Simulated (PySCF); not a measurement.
# How long does B3LYP take for C4H6F2?

C4H6F2 (SMILES CC(F)C=CF) has 12 atoms, and is taken here as neutral and with spin multiplicity 1. An NMR calculation at the B3LYP/pcSseg-2 level (300 basis functions) finished in 31 s in PySCF, on 1 thread of an Arm Neoverse V2.

Neighbour distances: C–F 1.33 to 1.39 Å, C–C 1.33 to 1.51 Å, C–H 1.09 to 1.10 Å. NMR calculations, computed with PySCF 2.14.0 (with in-house routines). Settings: pcSseg-2 (300 functions); density fitting. Each one ran with 1 thread of an Arm Neoverse V2.
- B97-D: 41 s; mean C shielding 82.6 ppm, mean H shielding 27.84 ppm, HOMO–LUMO gap 5.46 eV
- PBE: 43 s; mean C shielding 80.5 ppm, mean H shielding 27.61 ppm, HOMO–LUMO gap 5.40 eV
- B3LYP: 31 s; mean C shielding 80.0 ppm, mean H shielding 27.84 ppm, HOMO–LUMO gap 7.20 eV
- PBE0: 38 s; mean C shielding 85.9 ppm, mean H shielding 27.71 ppm, HOMO–LUMO gap 7.67 eV
- WP04: 38 s; mean C shielding 72.7 ppm, mean H shielding 28.13 ppm, HOMO–LUMO gap 6.63 eV

At the same numerical settings on the same kind of machine, B3LYP took about 0.73 times as long as PBE. A ratio under one can come from fewer iterations or a quieter host. No ratio to PBE is drawn for PBE0 or WP04, because of possibly different loads on the hosts.

Times are wall-clock times, each measured once on a host shared with other jobs, which makes it rough. The results hold for the settings shown, and need not be converged.
